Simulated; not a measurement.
# What PBE and r²SCAN cost for Cs2PdCl4

The system is a crystal of composition Cs2PdCl4. A run at the r²SCAN level (14 atoms, 4×4×3 k mesh) finished in 76 s, on 1 thread of an Intel Xeon Platinum 8488C (Sapphire Rapids). Every run below took under five minutes.

Cell: 14 atoms, space group Cmcm, edges of 7.520, 7.520 and 9.326 Å, angles of 90°, 37.67 Å³ per atom. Single points with forces, stress, populations, fields on a grid and field gradients, computed with an electronic-structure code. Settings: a 4×4×3 k mesh; no spin polarisation. Hardware for each run: 1 thread of an Intel Xeon Platinum 8488C (Sapphire Rapids).

| Method | Basis | Gap (eV) | Pressure (GPa) | Largest force (eV/Å) | Wall time |
| --- | --- | --- | --- | --- | --- |
| PBE | PAW, 420 eV | 1.72 | 0.6 | 0.102 | 38 s |
| r²SCAN | PAW, 500 eV | 2.02 | 0.0 | 0.023 | 76 s |

No cost ratio is given, since the runs differ in settings.

The r²SCAN run was launched with `dft run input.yaml --threads 1 --pin off --max-ram 2560MiB --backend cpu --events-out ev --progress --plain --runs-dir out`.

Each time is the wall time of a single run on a shared host, where other jobs can slow it. The times of the program are those of a development build of December 2026. Gaps are read on the k mesh, which can miss the band edges. The results hold for the settings shown, and need not be converged.
